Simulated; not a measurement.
# The cost of calculations on In2H2Cl2F2

In2H2Cl2F2 has 8 atoms, and is taken here as neutral and with spin multiplicity 1. A run at the CCSD(T)/def2-SVP level (126 basis functions) took 23 s, on 4 threads of an Arm Neoverse V1. Every run below took under a minute.

Neighbour distances: In–In 3.34 Å, In–Cl 2.30 Å, In–F 2.12 Å, In–H 1.68 Å. Single points, computed with an electronic-structure code. Settings: core potential. Each run used 4 threads of an Arm Neoverse V1.

| Method | Basis | Energy (hartree) | Correlation energy (hartree) | HOMO–LUMO gap (eV) | Dipole (D) | Wall time | Notes |
| --- | --- | --- | --- | --- | --- | --- | --- |
| BLYP-D4 | def2-TZVPP (274 functions) | −1501.79358 | – | 4.82 | – | 3.8 s |  |
| revPBE-D4 | def2-TZVPP (274 functions) | −1501.75976 | – | 5.01 | – | 3.4 s |  |
| B97M-V | def2-TZVPP (274 functions) | −1501.59854 | – | 5.56 | – | 13 s |  |
| r²SCAN-D4 | def2-TZVPP (274 functions) | −1501.90317 | – | 5.60 | 0.01 | 8.5 s | also forces |
| HSE06-D4 | def2-TZVPP (274 functions) | −1501.37640 | – | 6.52 | – | 8.0 s |  |
| LC-ωPBE | def2-TZVPP (274 functions) | −1501.59996 | – | 12.36 | – | 4.8 s |  |
| PBE0-D4 | def2-TZVPP (274 functions) | −1501.40323 | – | 7.29 | – | 7.5 s |  |
| PBE-QIDH | def2-TZVPP (274 functions) | −1500.80479 | – | – | – | 12 s | 20 frozen orbitals |
| MP2 | def2-TZVPP (274 functions) | −1499.25470 | −1.44762 | – | – | 7.5 s | 20 frozen orbitals |
| RPA@PBE | def2-TZVPP (274 functions) | −1499.87922 | −2.17939 | – | – | 11 s | 20 frozen orbitals |
| CCSD(T) | def2-SVP (126 functions) | −1498.10133 | −0.87246 | – | – | 23 s | 20 frozen orbitals |

With matching settings and hardware, PBE-QIDH/def2-TZVPP took about 3.2 times as long as BLYP-D4/def2-TZVPP, MP2/def2-TZVPP about 2.0 times and RPA@PBE/def2-TZVPP about 2.9 times. No ratio to BLYP-D4/def2-TZVPP is drawn for r²SCAN-D4/def2-TZVPP or CCSD(T)/def2-SVP, since the runs differ in settings.

The CCSD(T)/def2-SVP run was launched with `dft run in.yaml --threads 4 --pin off --events-out ev --progress --plain --max-ram 11315MiB`.

Times are wall-clock times, each measured once on a host shared with other jobs, which makes it rough. The times of the program are those of a development build of December 2026. Unless noted, its times include a search for a lower state from other starts. The results hold for the settings shown, and need not be converged.
